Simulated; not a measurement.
# Timings for SiH3SO: PBE, CCSD(T) and more

SiH3SO has 6 atoms, and is taken here with a charge of +1 and with spin multiplicity 1. A run at the CCSD(T)/def2-TZVPP level (157 basis functions) finished in 6.0 s, on 2 threads of an AMD EPYC 9R45 (Zen 5). Every run below took under ten seconds.

Neighbour distances: Si–S 2.30 Å, S–O 1.45 Å, Si–H 1.47 to 1.48 Å. Single points, computed with an electronic-structure code. Settings: def2-TZVPP (157 functions). Each run used 2 threads of an AMD EPYC 9R45 (Zen 5).

| Method | Energy (hartree) | Correlation energy (hartree) | HOMO–LUMO gap (eV) | Wall time | Notes |
| --- | --- | --- | --- | --- | --- |
| PBE-D4 | −763.99684 | – | – | 0.55 s |  |
| r²SCAN-D4 | −764.29373 | – | – | 0.95 s |  |
| B3LYP-D4 | −764.43123 | – | – | 0.75 s |  |
| PBE0-D4 | −764.04174 | – | 2.98 | 0.70 s |  |
| ωB97M-V | −764.31553 | – | – | 2.0 s |  |
| CCSD(T) | −763.33864 | −0.58015 | – | 6.0 s | 11 frozen orbitals |

On like hardware and at like settings, CCSD(T) took about 2.9 times as long as ωB97M-V.

The CCSD(T) run was launched with `dft run in.yaml --threads 2 --pin off --events-out ev --progress --plain --max-ram 4352MiB`.

Times are wall-clock times, each measured once on a host shared with other jobs, which makes it rough. The program was a development build of December 2026, and later builds may differ in speed. Unless noted, its times include a search for a lower state from other starts. Results belong to these settings; their convergence is not shown here.
